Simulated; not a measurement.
Timings for MgH2Se: PBE, CCSD(T) and more

MgH2Se has 4 atoms, and is taken here with a charge of +1 and with spin multiplicity 4, which need not be its ground state. A run at the CCSD(T)/def2-QZVPP level (212 basis functions) needed 9.3 min, on 1 thread of an Intel Xeon Platinum 8259CL (Cascade Lake). Every run below took under ten minutes.

Neighbour distances: Mg–Se 2.59 Å, Se–H 1.48 Å, Mg–H 1.92 Å. Single points, computed with an electronic-structure code.

Method   Basis                       Energy (hartree)  Correlation energy (hartree)  Wall time  Hardware                                             Notes
BLYP     def2-QZVPP (212 functions)  −2602.53766       –                             14 s       1 thread, Intel Xeon Platinum 8259CL (Cascade Lake)  unrestricted
PBE      def2-QZVPP (212 functions)  −2602.00680       –                             9.0 s      1 thread, Intel Xeon Platinum 8259CL (Cascade Lake)  unrestricted
B97M-V   def2-QZVPP (212 functions)  −2602.00399       –                             32 s       1 thread, Intel Xeon Platinum 8259CL (Cascade Lake)  unrestricted
r²SCAN   def2-QZVPP (212 functions)  −2602.45718       –                             17 s       1 thread, Intel Xeon Platinum 8259CL (Cascade Lake)  unrestricted
HF       def2-QZVPP (212 functions)  −2600.33132       –                             17 s       1 thread, Intel Xeon Platinum 8259CL (Cascade Lake)  unrestricted
B3LYP    def2-QZVPP (212 functions)  −2602.55022       –                             17 s       1 thread, Intel Xeon Platinum 8259CL (Cascade Lake)  unrestricted
PBE0     def2-QZVPP (212 functions)  −2602.10101       –                             16 s       1 thread, Intel Xeon Platinum 8259CL (Cascade Lake)  unrestricted
ωB97M-V  def2-QZVPP (212 functions)  −2602.32580       –                             50 s       1 thread, Intel Xeon Platinum 8259CL (Cascade Lake)  unrestricted
B2PLYP   def2-QZVPP (212 functions)  −2601.95912       –                             33 s       1 thread, Intel Xeon Platinum 8259CL (Cascade Lake)  19 frozen orbitals; unrestricted
CCSD(T)  def2-TZVPP (108 functions)  −2600.45228       −0.18486                      9.0 s      1 × NVIDIA H100 + 2 threads, AMD EPYC 7R13 (Zen 3)   19 frozen orbitals; restricted open-shell
CCSD(T)  def2-QZVPP (212 functions)  −2600.52170       −0.19799                      9.3 min    1 thread, Intel Xeon Platinum 8259CL (Cascade Lake)  19 frozen orbitals; restricted open-shell

No ratio to PBE/def2-QZVPP is drawn for the higher levels, because of different hardware or settings or searches for a lower state.

The CCSD(T)/def2-QZVPP run was launched with:
    dft run in.yaml --threads 1 --pin off --events-out ev --progress --plain --max-ram 2393MiB

Times are wall-clock times, each measured once on a shared host, where other jobs can slow it. Other jobs may have used the GPU too. The times of the program are those of a development build of December 2026. Unless noted, its times include a search for a lower state from other starts. Results belong to these settings; their convergence is not shown here.
